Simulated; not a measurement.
# How long does CCSD(T) take for C4H7ClSi?

C4H7ClSi (SMILES C=C[SiH](Cl)C=C) has 13 atoms, and is taken here as neutral and with spin multiplicity 1. A run at the CCSD(T)/def2-TZVPP level (306 basis functions) finished in 6.0 s, on one NVIDIA H100 GPU and 2 threads of an AMD EPYC 7R13 (Zen 3). Every run below took under ten seconds.

Neighbour distances include: Si–Cl 2.07 Å, Si–C 1.85 Å, C–C 1.33 Å, Si–H 1.48 Å. Single points, run with an electronic-structure code. Hardware for each run: one NVIDIA H100 GPU and 2 threads of an AMD EPYC 7R13 (Zen 3).

| Method | Basis | Energy (hartree) | Correlation energy (hartree) | HOMO–LUMO gap (eV) | Dipole (D) | Wall time | Notes |
| --- | --- | --- | --- | --- | --- | --- | --- |
| PBE-D4 | def2-TZVPP (306 functions) | −905.88016 | – | 5.11 | 2.12 | 3.3 s | also forces |
| r²SCAN-D4 | def2-TZVPP (306 functions) | −906.27438 | – | 5.56 | 2.22 | 2.5 s | also forces |
| B3LYP-D4 | def2-TZVPP (306 functions) | −906.49003 | – | 6.82 | 2.20 | 2.5 s | also forces |
| PBE0-D4 | def2-TZVPP (306 functions) | −905.96611 | – | 7.26 | – | 3.3 s |  |
| ωB97X-V | def2-TZVPP (306 functions) | −906.26690 | – | 11.84 | – | 3.3 s |  |
| B2PLYP | def2-TZVPP (306 functions) | −906.03150 | – | – | – | 3.4 s | 14 frozen orbitals |
| MP2 | def2-QZVPP (578 functions) | −905.13502 | −1.02001 | – | – | 4.4 s | 14 frozen orbitals |
| CCSD(T) | def2-TZVPP (306 functions) | −905.14453 | −1.05817 | – | – | 6.0 s | 14 frozen orbitals |

No ratio to PBE-D4/def2-TZVPP is drawn for the higher levels, because of different settings or a GPU on a shared host.

The CCSD(T)/def2-TZVPP run was launched with `dft run in.yaml --threads 2 --pin off --events-out ev --progress --plain --max-ram 22528MiB --backend cuda --devices 0, --max-vram 18GiB`.

Times are wall-clock times, each measured once on a host shared with other jobs, which makes it rough. Other jobs may have used the GPU too. The program was a development build of December 2026, and later builds may differ in speed. Unless noted, its times include a search for a lower state from other starts. The results hold for the settings shown, and need not be converged.
